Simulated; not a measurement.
# SnBi3 at 3 levels of theory: results, times and hardware

The system is a crystal of composition SnBi3. A relaxation of cell and atoms at the r²SCAN level (4 atoms, 12×12×12 k mesh) took 6.3 min, on 1 thread of an Intel Xeon at 2.7 GHz.

Starting cell: 4 atoms, space group I4/mmm, edges of 6.567 Å, angles of 138.1°, 138.1° and 60.8°, 31.30 Å³ per atom. Relaxations of cell and atoms, run with an electronic-structure code. Settings: no spin polarisation.
- LDA (plane waves to 420 eV with PAW; 12×12×12 mesh): 4.3 min on 1 thread of an Intel Xeon at 2.7 GHz; relaxed volume 28.94 Å³/atom, no gap
- PBE (plane waves to 420 eV with PAW; 12×12×12 mesh): 3.5 min on 1 thread of an Intel Xeon at 2.7 GHz; relaxed volume 31.29 Å³/atom, no gap
- r²SCAN (plane waves to 500 eV with PAW; 12×12×12 mesh): 6.3 min on 1 thread of an Intel Xeon at 2.7 GHz; relaxed volume 30.91 Å³/atom, no gap
- r²SCAN (plane waves to 500 eV with PAW; 14×14×14 mesh): 14 min on 1 thread of an Arm Neoverse V1; relaxed volume 30.96 Å³/atom, no gap

No ratio to PBE is drawn for r²SCAN (12×12×12 mesh) or r²SCAN (14×14×14 mesh), since the runs differ in hardware or settings.

The r²SCAN (12×12×12 mesh) run was launched with `dft run input.yaml --threads 1 --pin off --max-ram 2560MiB --backend cpu --events-out ev --progress --plain --runs-dir out`.

Times are wall-clock times, each measured once on a host shared with other jobs, which makes it rough. The program was a development build of December 2026, and later builds may differ in speed. The results hold for the settings shown, and need not be converged.
